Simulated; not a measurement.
# How long does HSE06 take for B18SbN17?

The system is a supercell of composition B18SbN17 with a charge of +1 per cell. A run at the HSE06 level (36 atoms, 1×1×1 shifted k mesh) finished in 19 s, on 8 threads of an Intel Xeon 6975P-C (Granite Rapids), building on an earlier run.

Cell: 36 atoms, edges of 7.465, 7.465 and 6.495 Å, angles of 90°, 90° and 120°, 8.71 Å³ per atom. Single points with forces, computed with an electronic-structure code. Settings: a 1×1×1 shifted k mesh; spin-polarised; total moment held.

| Method | Basis | Gap (eV) | Largest force (eV/Å) | Net moment (μB) | Wall time | Hardware | Notes |
| --- | --- | --- | --- | --- | --- | --- | --- |
| PBE | PAW (an earlier set), 550 eV | 0.47 | 0.016 | 1.00 | 12 s | 1 × NVIDIA H100 + 2 threads, AMD EPYC 7R13 (Zen 3) |  |
| r²SCAN | PAW (an earlier set), 500 eV | 0.85 | 0.258 | 1.00 | 10 s | 1 × NVIDIA H100 + 2 threads, AMD EPYC 7R13 (Zen 3) |  |
| HSE06 | PAW (an earlier set), 420 eV | 1.48 | 0.317 | 1.00 | 19 s | 8 threads, Intel Xeon 6975P-C (Granite Rapids) | started from an earlier run; also populations, field gradients and analysis of states |
| HSE06 | PAW (an earlier set), 420 eV | 1.48 | 0.317 | 1.00 | 28 s | 1 × NVIDIA H100 + 2 threads, AMD EPYC 7R13 (Zen 3) | started from an earlier run; also populations, field gradients and analysis of states |

No ratio to PBE is drawn for r²SCAN, HSE06 (CPU) or HSE06 (GPU), since the runs differ in hardware or settings.

The HSE06 (CPU) run was launched with `dft run input.yaml --threads 8 --pin off --max-ram 18841MiB --backend cpu --events-out ev --progress --plain --runs-dir out`.

Each time is the wall time of a single run on a host shared with other jobs, which makes it rough. Other jobs may have used the GPU too. The times of the program are those of a development build of December 2026. With spin, its times can include a search for a lower state. Gaps lie between the cell's highest filled and lowest empty level on the k mesh. The 1×1×1 mesh is coarse, and a denser one would cost more. The results hold for the settings shown, and need not be converged.
